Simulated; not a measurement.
# C4H5GaN2: results and run times by method

C4H5GaN2 (SMILES N#C[CH2][GaH][CH2]C#N) has 12 atoms, and is taken here as neutral and with spin multiplicity 1. A run at the CCSD(T)/def2-SVP level (141 basis functions) took 79 s, on 2 threads of an Intel Xeon at 2.5 GHz (Skylake/Cascade Lake).

Neighbour distances include: Ga–C 1.99 to 2.00 Å, C–N 1.17 Å, C–C 1.44 Å, Ga–H 1.55 Å. Single points, computed with an electronic-structure code. Each run used 2 threads of an Intel Xeon at 2.5 GHz (Skylake/Cascade Lake).

| Method | Basis | Energy (hartree) | Correlation energy (hartree) | Wall time | Notes |
| --- | --- | --- | --- | --- | --- |
| MP2 | def2-TZVPP (304 functions) | −2187.85247 | −1.24284 | 33 s | 15 frozen orbitals |
| CCSD(T) | def2-SVP (141 functions) | −2187.17341 | −1.11549 | 79 s | 15 frozen orbitals |

No cost ratio is given, since the runs differ in settings.

Another geometry was used too. Neighbour distances include: Ga–C 2.07 Å, C–N 1.15 Å, C–C 1.43 Å, Ga–H 1.59 Å. Single point, run with an electronic-structure code. Settings: def2-SVP (141 functions); no search from other starts. r²SCAN-D4 took 6.7 s on 2 threads of an Intel Xeon at 2.5 GHz (Skylake/Cascade Lake). Result: energy −2189.13834 hartree, HOMO–LUMO gap 4.67 eV.

The CCSD(T)/def2-SVP run was launched with `dft run input.yaml --threads 2 --pin off --max-ram 5220MiB --events-out events.jsonl --progress --plain --runs-dir runs`.

Each time is the wall time of a single run on a shared host, where other jobs can slow it. The program was a development build of December 2026, and later builds may differ in speed. Unless noted, its times include a search for a lower state from other starts. Results belong to these settings; their convergence is not shown here.
